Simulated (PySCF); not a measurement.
# C8H18OSi2 at 2 levels of theory: results, times and hardware

C8H18OSi2 (SMILES [SiH3]CC=CCCC=CCO[SiH3]) has 29 atoms, and is taken here as neutral and with spin multiplicity 1. An NMR calculation at the PBE0/6-31G* level (198 basis functions) finished in 48 s in PySCF, on 1 thread of an AMD EPYC 7B13 (Zen 3). Every run below took under five minutes.

Neighbour distances include: Si–O 1.62 Å, Si–C 1.91 Å, C–O 1.41 Å, C–C 1.32 to 1.54 Å. NMR calculations, computed with PySCF 2.14.0 (with in-house routines). Settings: 6-31G* (198 functions); density fitting. Each run used 1 thread of an AMD EPYC 7B13 (Zen 3).
- PBE0: 48 s; mean C shielding 115.9 ppm, mean H shielding 28.35 ppm, HOMO–LUMO gap 6.72 eV
- ωB97X-D: 66 s; mean C shielding 116.5 ppm, mean H shielding 28.51 ppm, HOMO–LUMO gap 10.35 eV

Times are wall-clock times, each measured once on a shared host, where other jobs can slow it. The results hold for the settings shown, and need not be converged.
